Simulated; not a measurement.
# What PBE and PBE0 cost for CHNO5S2

CHNO5S2 (SMILES N=C=O.O=S=O.O=S=O) has 10 atoms, and is taken here as neutral and with spin multiplicity 1. A geometry optimisation at the PBE0-D4/def2-TZVP level (297 basis functions) needed 5.0 min, on 4 threads of an Intel Xeon Platinum 8259CL (Cascade Lake). Every run below took under ten minutes.

Neighbour distances at the start: S–O 1.48 to 1.50 Å, C–O 1.19 Å, C–N 1.21 Å, N–H 1.03 Å. No bond of normal length joins CHNO, SO2 and SO2, which come within 1.95 Å. Geometry optimisations, computed with an electronic-structure code.

| Method | Basis | Energy (hartree) | Dipole (D) | Wall time | Hardware |
| --- | --- | --- | --- | --- | --- |
| PBE-D4 | def2-SVP (139 functions) | −1264.49440 | 3.18 | 16 s | 4 threads, Intel Xeon Platinum 8488C (Sapphire Rapids) |
| HF | 6-31G* (145 functions) | −1262.11467 | 2.09 | 93 s | 4 threads, Intel Xeon Platinum 8488C (Sapphire Rapids) |
| PBE0-D4 | def2-TZVP (297 functions) | −1265.41040 | 3.11 | 5.0 min | 4 threads, Intel Xeon Platinum 8259CL (Cascade Lake) |

No ratio to PBE-D4/def2-SVP is drawn for PBE0-D4/def2-TZVP, since the runs differ in hardware and settings.

The PBE0-D4/def2-TZVP run was launched with `dft run input.yaml --threads 4 --pin off --max-ram 10240MiB --backend cpu --events-out ev --progress --plain --runs-dir out`.

Times are wall-clock times, each measured once on a host shared with other jobs, which makes it rough. The program was a development build of December 2026, and later builds may differ in speed. Unless noted, its times include a search for a lower state from other starts. The results hold for the settings shown, and need not be converged.
